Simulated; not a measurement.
# How long does HSE06 take for La8WAl7O24?

The system is a supercell of composition La8WAl7O24 with a charge of +2 per cell. A run at the HSE06 level (40 atoms, 1×1×1 shifted k mesh) took 90 s, on one NVIDIA H100 GPU and 2 threads of an AMD EPYC 7R13 (Zen 3). Every run below took under five minutes.

Cell: 40 atoms, edges of 7.544 Å, angles of 90°, 10.73 Å³ per atom. Single points with forces, populations and analysis of states, computed with an electronic-structure code. Settings: a 1×1×1 shifted k mesh; spin-polarised; symmetry off.

| Method | Basis | Gap (eV) | Largest force (eV/Å) | Net moment (μB) | Wall time | Hardware |
| --- | --- | --- | --- | --- | --- | --- |
| r²SCAN | PAW, 500 eV | 0.62 | 0.146 | 1.00 | 1.9 min | 2 threads, AMD EPYC 7R13 (Zen 3) |
| HSE06 | PAW, 420 eV | 1.80 | 0.287 | 1.00 | 90 s | 1 × NVIDIA H100 + 2 threads, AMD EPYC 7R13 (Zen 3) |

No cost ratio is given, since the runs differ in hardware and settings. A busy host probably lengthened the run of HSE06.

The HSE06 run was launched with `dft run in.yaml --threads 2 --pin off --max-ram 30400MiB --runs-dir r --events-out ev --progress --plain --backend cuda --devices 0, --max-vram 18GiB`.

Each time is the wall time of a single run on a host shared with other jobs, which makes it rough. Other jobs may have used the GPU too. The times of the program are those of a development build of December 2026. With spin, its times can include a search for a lower state. Gaps lie between the cell's highest filled and lowest empty level on the k mesh. The 1×1×1 mesh is coarse, and a denser one would cost more. The results hold for the settings shown, and need not be converged.
